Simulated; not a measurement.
# Timings for C4H6F2OS: r²SCAN and PBE0

C4H6F2OS (SMILES CC(=O)C(S)C(F)F) has 14 atoms, and is taken here as neutral and with spin multiplicity 3, which need not be its ground state. A run at the PBE0/def2-SVPD level (224 basis functions) took 12 s, on 4 threads of an Arm Neoverse V2. Every run below took under a minute.

Neighbour distances include: C–S 1.81 Å, C–F 1.34 to 1.36 Å, C–O 1.21 Å, C–C 1.50 to 1.53 Å. Single point, run with an electronic-structure code. Settings: def2-SVPD (224 functions); unrestricted. PBE0 took 12 s on 4 threads of an Arm Neoverse V2. Result: energy −827.99438 hartree.

Another geometry was used too. Neighbour distances include: C–S 1.83 Å, C–F 1.35 to 1.36 Å, C–O 1.20 Å, C–C 1.49 to 1.54 Å. Single point, computed with an electronic-structure code. Settings: def2-SVP (146 functions); unrestricted; no search from other starts. r²SCAN-D4 took 4.5 s on 4 threads of an Arm Neoverse V2. Result: energy −828.31262 hartree.

The PBE0/def2-SVPD run was launched with `dft run input.yaml --threads 4 --pin off --max-ram 7830MiB --events-out events.jsonl --progress --plain --runs-dir runs`.

Each time is the wall time of a single run on a shared host, where other jobs can slow it. The program was a development build of December 2026, and later builds may differ in speed. Unless noted, its times include a search for a lower state from other starts. Results belong to these settings; their convergence is not shown here.
